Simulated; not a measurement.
# BSiTeF: results and run times by method

BSiTeF has 4 atoms, and is taken here as neutral and with spin multiplicity 3, which need not be its ground state. A run at the PBE0/def2-TZVPD level (179 basis functions) took 32 s, on 1 thread of an Intel Xeon at 2.5 GHz (Skylake/Cascade Lake). Every run below took under a minute.

Neighbour distances: Si–Te 2.54 Å, B–Te 2.34 Å, B–Si 1.90 Å, B–F 1.31 Å. Single point with forces, computed with an electronic-structure code. Settings: def2-TZVPD (179 functions); unrestricted; core potential. PBE0 took 32 s on 1 thread of an Intel Xeon at 2.5 GHz (Skylake/Cascade Lake). Result: energy −682.02880 hartree, dipole 0.61 D.

Another geometry was used too. Neighbour distances: Si–Te 2.59 Å, B–Te 2.10 Å, B–Si 1.94 Å, B–F 1.34 Å. Single point, run with an electronic-structure code. Settings: def2-SVP (72 functions); unrestricted; no search from other starts; core potential. r²SCAN-D4 took 6.9 s on 1 thread of an Intel Xeon at 2.5 GHz (Skylake/Cascade Lake). Result: energy −682.02725 hartree.

The PBE0/def2-TZVPD run was launched with `dft run input.yaml --threads 1 --pin off --max-ram 2610MiB --events-out events.jsonl --progress --plain --runs-dir runs`.

Each time is the wall time of a single run on a host shared with other jobs, which makes it rough. The program was a development build of December 2026, and later builds may differ in speed. Unless noted, its times include a search for a lower state from other starts. The results hold for the settings shown, and need not be converged.
